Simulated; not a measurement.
The cost of calculations on AlCl2F2

AlCl2F2 has 5 atoms, and is taken here as neutral and with spin multiplicity 2. A geometry optimisation at the PBE0-D4/6-31G* level (87 basis functions) took 37 s, on 2 threads of an Arm Neoverse V1.

Neighbour distances at the start: Al–Cl 2.07 Å, Al–F 1.67 Å. No bond of normal length joins AlCl2F and F, which come within 2.34 Å. Geometry optimisation, computed with an electronic-structure code. Settings: 6-31G* (87 functions); unrestricted. PBE0-D4 took 37 s on 2 threads of an Arm Neoverse V1. Result: energy −1361.95471 hartree, dipole 0.38 D.

Neighbour distances at the start: Al–Cl 2.08 Å, Al–F 1.67 Å. No bond of normal length joins AlCl2F and F, which come within 2.34 Å. Geometry optimisation, run with an electronic-structure code. Settings: def2-SVP (82 functions); unrestricted. r²SCAN took 46 s on 4 threads of an Arm Neoverse V2. Result: energy −1361.92489 hartree, dipole 1.00 D.

The PBE0-D4/6-31G* run was launched with:
    dft run input.yaml --threads 2 --pin off --max-ram 3072MiB --backend cpu --events-out ev --progress --plain --runs-dir out

Each time is the wall time of a single run on a shared host, where other jobs can slow it. The times of the program are those of a development build of December 2026. Unless noted, its times include a search for a lower state from other starts. Results belong to these settings; their convergence is not shown here.
